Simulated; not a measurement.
# What PBE and r²SCAN cost for LiAu

The system is a crystal of composition LiAu. A run at the r²SCAN level (8 atoms, 12×12×4 k mesh) finished in 3.5 min, on 1 thread of an Arm Neoverse V2.

Cell: 8 atoms, space group P4/nmm, edges of 3.286, 3.286 and 11.770 Å, angles of 90°, 15.88 Å³ per atom. Single points with forces, stress, bands on a path, DOS, Bader charges, populations and fields on a grid, run with an electronic-structure code. Settings: a 12×12×4 k mesh; no spin polarisation. Each one ran with 1 thread of an Arm Neoverse V2.

| Method | Basis | Gap (eV) | Pressure (GPa) | Largest force (eV/Å) | Wall time |
| --- | --- | --- | --- | --- | --- |
| PBE | PAW, 420 eV | none | 0.0 | 0.009 | 2.3 min |
| r²SCAN | PAW, 500 eV | none | −1.6 | 0.044 | 3.5 min |

No ratio is drawn from the two times, since the runs differ in settings.

The r²SCAN run was launched with `dft run input.yaml --threads 1 --pin off --max-ram 2560MiB --backend cpu --events-out ev --progress --plain --runs-dir out`.

Each time is the wall time of a single run on a shared host, where other jobs can slow it. The times of the program are those of a development build of December 2026. Results belong to these settings; their convergence is not shown here.
